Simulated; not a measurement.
# Zn2SO: results and run times by method

The system is a crystal of composition Zn2SO. A run at the HSE06 level (4 atoms, 6×6×4 k mesh) took 71 s, on 2 threads of an Arm Neoverse V2. Every run below took under five minutes.

Cell: 4 atoms, space group P4/mmm, edges of 3.376, 3.376 and 4.589 Å, angles of 90°, 13.08 Å³ per atom. Single points with forces and stress, computed with an electronic-structure code. Settings: no spin polarisation.

| Method | Basis | k mesh | Gap (eV) | Pressure (GPa) | Wall time | Hardware | Notes |
| --- | --- | --- | --- | --- | --- | --- | --- |
| PBE | PAW, 420 eV | 8×8×6 | none | 4.0 | 2.7 s | 2 threads, Arm Neoverse V2 | also bands on a path |
| r²SCAN | PAW, 500 eV | 6×6×4 | 0.29 | 0.0 | 4.1 s | 2 threads, Arm Neoverse V1 |  |
| HSE06 | PAW, 420 eV | 6×6×4 | 1.06 | 1.3 | 71 s | 2 threads, Arm Neoverse V2 | also bands on a path |

No ratio to PBE is drawn for r²SCAN or HSE06, since the runs differ in hardware or settings.

Starting cell: 4 atoms, space group P4/mmm, edges of 3.408, 3.408 and 4.654 Å, angles of 90°, 13.51 Å³ per atom. Relaxation of cell and atoms, computed with an electronic-structure code. Settings: plane waves to 500 eV with PAW; a 6×6×6 k mesh; no spin polarisation. r²SCAN took 16 s on 2 threads of an Arm Neoverse V2. Result: relaxed volume 13.08 Å³/atom, gap 0.29 eV.

The HSE06 run was launched with `dft run input.yaml --threads 2 --pin off --max-ram 2211MiB --backend cpu --events-out ev --progress --plain --runs-dir out`.

Times are wall-clock times, each measured once on a host shared with other jobs, which makes it rough. The program was a development build of December 2026, and later builds may differ in speed. Gaps are read on the k mesh, which can miss the band edges. The results hold for the settings shown, and need not be converged.
